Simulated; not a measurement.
# How long does CCSD(T) take for CH6ClMgN?

CH6ClMgN has 10 atoms, and is taken here as neutral and with spin multiplicity 1. A run at the CCSD(T)/def2-TZVPP level (220 basis functions) finished in 1.8 min, on 4 threads of an Arm Neoverse V1.

Neighbour distances include: Mg–Cl 2.24 Å, Mg–N 2.19 Å, Mg–C 2.09 Å, N–H 1.01 to 1.02 Å. The geometry need not be a minimum. Single points, run with an electronic-structure code. Each run used 4 threads of an Arm Neoverse V1.

| Method | Basis | Energy (hartree) | Correlation energy (hartree) | HOMO–LUMO gap (eV) | Wall time | Notes |
| --- | --- | --- | --- | --- | --- | --- |
| LDA | def2-TZVPP (220 functions) | −753.60483 | – | – | 1.0 s |  |
| PBE-D4 | def2-TZVPP (220 functions) | −756.46620 | – | – | 1.5 s |  |
| B97M-V | def2-TZVPP (220 functions) | −756.73788 | – | – | 7.5 s |  |
| r²SCAN-D4 | def2-TZVPP (220 functions) | −756.79545 | – | – | 3.3 s |  |
| HF | STO-3G (34 functions) | −746.48187 | – | – | 0.10 s |  |
| B3LYP-D4 | def2-TZVPP (220 functions) | −756.96327 | – | – | 1.9 s |  |
| PBE0-D4 | def2-TZVPP (220 functions) | −756.53725 | – | 6.00 | 2.2 s |  |
| ωB97M-V | def2-TZVPP (220 functions) | −756.81822 | – | – | 7.0 s |  |
| PBE-QIDH | def2-TZVPP (220 functions) | −756.40674 | – | – | 4.2 s | 8 frozen orbitals |
| MP2 | def2-QZVPP (427 functions) | −756.00628 | −0.89897 | – | 21 s | 8 frozen orbitals |
| RPA@PBE | def2-TZVPP (220 functions) | −756.36472 | −1.31930 | – | 6.0 s | 8 frozen orbitals |
| CCSD(T) | def2-TZVPP (220 functions) | −755.96593 | −0.88527 | – | 1.8 min | 8 frozen orbitals |

At the same numerical settings on the same kind of machine, PBE-QIDH/def2-TZVPP took about 2.8 times as long as PBE-D4/def2-TZVPP, RPA@PBE/def2-TZVPP about 4.0 times and CCSD(T)/def2-TZVPP about 73 times. No ratio to PBE-D4/def2-TZVPP is drawn for MP2/def2-QZVPP, since the runs differ in settings.

The CCSD(T)/def2-TZVPP run was launched with `dft run in.yaml --threads 4 --pin off --events-out ev --progress --plain --max-ram 9574MiB`.

Times are wall-clock times, each measured once on a shared host, where other jobs can slow it. The program was a development build of December 2026, and later builds may differ in speed. Unless noted, its times include a search for a lower state from other starts. The results hold for the settings shown, and need not be converged.
